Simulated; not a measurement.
# Timings for C2H5AlF2O: r²SCAN, CCSD(T) and more

C2H5AlF2O (SMILES [CH2+][CH-][OH+][AlH-]([F])[F]) has 11 atoms, and is taken here as neutral and with spin multiplicity 1. A run at the CCSD(T)/def2-SVP level (113 basis functions) needed 15 s, on 2 threads of an Intel Xeon Platinum 8259CL (Cascade Lake).

Neighbour distances include: Al–F 1.68 Å, Al–O 1.97 Å, C–O 1.39 Å, C–C 1.32 Å. Single points, run with an electronic-structure code. Hardware for each run: 2 threads of an Intel Xeon Platinum 8259CL (Cascade Lake).

| Method | Basis | Energy (hartree) | Correlation energy (hartree) | Wall time | Notes |
| --- | --- | --- | --- | --- | --- |
| MP2 | def2-TZVPP (267 functions) | −595.77700 | −1.15316 | 8.7 s | 10 frozen orbitals |
| CCSD(T) | def2-SVP (113 functions) | −595.05852 | −0.95510 | 15 s | 10 frozen orbitals |

No cost ratio is given, since the runs differ in settings.

Another geometry was used too. Neighbour distances include: Al–F 1.66 to 1.67 Å, Al–O 1.91 Å, C–O 1.38 Å, C–C 1.31 Å. Single point, computed with an electronic-structure code. Settings: def2-SVP (113 functions); no search from other starts. r²SCAN-D4 took 2.2 s on 2 threads of an Intel Xeon Platinum 8259CL (Cascade Lake). Result: energy −596.15186 hartree, HOMO–LUMO gap 6.12 eV.

The CCSD(T)/def2-SVP run was launched with `dft run input.yaml --threads 2 --pin off --max-ram 5220MiB --events-out events.jsonl --progress --plain --runs-dir runs`.

Times are wall-clock times, each measured once on a shared host, where other jobs can slow it. The program was a development build of December 2026, and later builds may differ in speed. Unless noted, its times include a search for a lower state from other starts. The results hold for the settings shown, and need not be converged.
